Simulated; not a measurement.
# GaSi2NH7F: results and run times by method

GaSi2NH7F has 12 atoms, and is taken here as neutral and with spin multiplicity 1. A run at the CCSD(T)/def2-SVP level (131 basis functions) finished in 12 s, on 4 threads of an Arm Neoverse V2.

Neighbour distances include: Ga–Si 2.43 Å, Ga–F 1.79 Å, Ga–N 2.17 Å, Si–Si 2.34 Å. Single points, run with an electronic-structure code. Each run used 4 threads of an Arm Neoverse V2.

| Method | Basis | Energy (hartree) | Correlation energy (hartree) | HOMO–LUMO gap (eV) | Dipole (D) | Wall time | Notes |
| --- | --- | --- | --- | --- | --- | --- | --- |
| BLYP-D4 | def2-TZVPP (292 functions) | −2662.86494 | – | 4.24 | – | 2.7 s |  |
| revPBE-D4 | def2-TZVPP (292 functions) | −2662.52983 | – | 4.29 | – | 2.7 s |  |
| B97M-V | def2-TZVPP (292 functions) | −2662.25908 | – | 4.65 | – | 13 s |  |
| r²SCAN-D4 | def2-TZVPP (292 functions) | −2662.68643 | – | 4.76 | 3.69 | 6.5 s | also forces |
| HSE06-D4 | def2-TZVPP (292 functions) | −2662.14675 | – | 5.30 | – | 5.5 s |  |
| PBE0-D4 | def2-TZVPP (292 functions) | −2662.16860 | – | 6.05 | – | 4.5 s |  |
| ωB97X-V | def2-TZVPP (292 functions) | −2662.49959 | – | 10.10 | – | 12 s |  |
| B2PLYP | def2-TZVPP (292 functions) | −2662.10882 | – | – | – | 8.5 s | 21 frozen orbitals |
| MP2 | def2-TZVPP (292 functions) | −2660.20001 | −0.95084 | – | – | 5.5 s | 21 frozen orbitals |
| RPA@PBE | def2-TZVPP (292 functions) | −2660.73090 | −1.57342 | – | – | 7.5 s | 21 frozen orbitals |
| CCSD(T) | def2-SVP (131 functions) | −2659.44497 | −0.84313 | – | – | 12 s | 21 frozen orbitals |

With matching settings and hardware, B2PLYP/def2-TZVPP took about 3.1 times as long as BLYP-D4/def2-TZVPP, MP2/def2-TZVPP about 2.0 times and RPA@PBE/def2-TZVPP about 2.8 times. No ratio to BLYP-D4/def2-TZVPP is drawn for r²SCAN-D4/def2-TZVPP or CCSD(T)/def2-SVP, since the runs differ in settings.

The CCSD(T)/def2-SVP run was launched with `dft run in.yaml --threads 4 --pin off --events-out ev --progress --plain --max-ram 10444MiB`.

Times are wall-clock times, each measured once on a host shared with other jobs, which makes it rough. The program was a development build of December 2026, and later builds may differ in speed. Unless noted, its times include a search for a lower state from other starts. The results hold for the settings shown, and need not be converged.
